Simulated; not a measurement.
# C18H22: results and run times by method

C18H22 (SMILES CCc1ccc(CCc2ccc(CC)cc2)cc1) has 40 atoms, and is taken here as neutral and with spin multiplicity 3, which need not be its ground state. A run at the PBE0-D4/def2-TZVP level (690 basis functions) needed 17 s, on one NVIDIA H100 GPU and 2 threads of an AMD EPYC 7R13 (Zen 3).

Neighbour distances: C–C 1.40 to 1.54 Å, C–H 1.10 Å. Single points, run with an electronic-structure code. Settings: def2-TZVP (690 functions); unrestricted; no search from other starts; density fitting. Hardware for each run: one NVIDIA H100 GPU and 2 threads of an AMD EPYC 7R13 (Zen 3).

| Method | Energy (hartree) | Wall time | Notes |
| --- | --- | --- | --- |
| PBE-D4 | −698.37922 | 19 s | started from an earlier run |
| PBE0-D4 | −698.46591 | 17 s |  |

No cost ratio is given, since the runs differ in settings.

The PBE0-D4 run was launched with `dft run in.yaml --threads 2 --pin off --events-out ev --progress --plain --max-ram 22528MiB --backend cuda --devices 0, --max-vram 18GiB`.

Times are wall-clock times, each measured once on a shared host, where other jobs can slow it. Other jobs may have used the GPU too. The program was a development build of December 2026, and later builds may differ in speed. Results belong to these settings; their convergence is not shown here.
